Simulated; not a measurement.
# Timings for Li6S2: PBE, CCSD(T) and more

Li6S2 has 8 atoms, and is taken here as neutral and with spin multiplicity 1. A run at the CCSD(T)/def2-TZVPP level (198 basis functions) finished in 66 s, on 4 threads of an AMD EPYC 7R43 (Zen 3), building on an earlier run. Every run below took under five minutes.

Neighbour distances: Li–S 2.11 to 2.31 Å, Li–Li 2.80 Å. Single points, computed with an electronic-structure code. Settings: no search from other starts; started from an earlier run. Each run used 4 threads of an AMD EPYC 7R43 (Zen 3).

| Method | Basis | Energy (hartree) | Correlation energy (hartree) | HOMO–LUMO gap (eV) | Dipole (D) | Wall time | Notes |
| --- | --- | --- | --- | --- | --- | --- | --- |
| PBE-D4 | def2-TZVP (158 functions) | −841.28909 | – | 0.53 | 4.97 | 2.1 s | also forces |
| r²SCAN-D4 | def2-TZVP (158 functions) | −841.68071 | – | 0.62 | – | 3.8 s |  |
| PBE0-D4 | def2-TZVP (158 functions) | −841.37618 | – | 1.31 | – | 2.4 s |  |
| ωB97X-V | def2-TZVP (158 functions) | −841.60103 | – | 3.64 | – | 7.0 s |  |
| PBE-QIDH | def2-TZVP (158 functions) | −841.21467 | – | – | – | 4.9 s | 10 frozen orbitals |
| CCSD(T) | def2-TZVPP (198 functions) | −840.72044 | −0.70410 | – | – | 66 s | 10 frozen orbitals |

No ratio to PBE-D4/def2-TZVP is drawn for the higher levels, since the runs differ in settings.

The CCSD(T)/def2-TZVPP run was launched with `dft run in.yaml --threads 4 --pin off --events-out ev --progress --plain --max-ram 3916MiB`.

Times are wall-clock times, each measured once on a host shared with other jobs, which makes it rough. The times of the program are those of a development build of December 2026. Results belong to these settings; their convergence is not shown here.
